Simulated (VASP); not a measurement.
# Os2Ni at 2 levels of theory: results, times and hardware

The system is a crystal of composition Os2Ni. A run at the r²SCAN level (6 atoms, 9×9×9 k mesh) took 6.6 min in VASP, with 1 MPI rank on an Intel Xeon.

Starting cell: 6 atoms, space group Fd-3m, edges of 5.054 Å, angles of 60°, 15.21 Å³ per atom. Relaxation of cell and atoms, run with VASP 6.6.1. Settings: plane waves to 600 eV with PAW (Ni, Os); a 10×10×10 k mesh; no spin polarisation. PBE took 7.6 min with 1 MPI rank on an Intel Xeon. Result: relaxed volume 15.26 Å³/atom, no gap.

Another cell: 6 atoms, space group Fd-3m, edges of 4.814 Å, angles of 60°, 13.15 Å³ per atom. Single point, computed with VASP 6.6.1. Settings: plane waves to 660 eV with PAW (Ni, Os); a 9×9×9 k mesh; no spin polarisation. r²SCAN took 6.6 min with 1 MPI rank on an Intel Xeon. Result: no gap, pressure 47.5 GPa.

The time of r²SCAN includes a first step with PBE, which took 2.2 min.

Each step of the r²SCAN run was launched with `mpirun -np 1 vasp_std > vasp.out`.

Times are wall-clock times, each measured once on a shared host, where other jobs can slow it. Results belong to these settings; their convergence is not shown here.
